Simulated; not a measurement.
# How long does r²SCAN take for MgY?

The system is a crystal of composition MgY. A relaxation of cell and atoms at the r²SCAN level (2 atoms, 14×14×14 k mesh) took 31 s, on 1 thread of an Arm Neoverse V2. Every run below took under a minute.

Starting cell: 2 atoms, space group Pm-3m, edges of 3.809 Å, angles of 90°, 27.62 Å³ per atom. Relaxations of cell and atoms, run with an electronic-structure code. Settings: a 14×14×14 k mesh; no spin polarisation.
- PBE-D3(BJ) (plane waves to 420 eV with PAW): 22 s on 1 thread of an Arm Neoverse V1; relaxed volume 26.30 Å³/atom, no gap
- r²SCAN (plane waves to 500 eV with PAW): 31 s on 1 thread of an Arm Neoverse V2; relaxed volume 27.78 Å³/atom, no gap

No ratio is drawn from the two times, since the runs differ in hardware and settings.

The r²SCAN run was launched with `dft run input.yaml --threads 1 --pin off --max-ram 2560MiB --backend cpu --events-out ev --progress --plain --runs-dir out`.

Each time is the wall time of a single run on a host shared with other jobs, which makes it rough. The program was a development build of December 2026, and later builds may differ in speed. The results hold for the settings shown, and need not be converged.
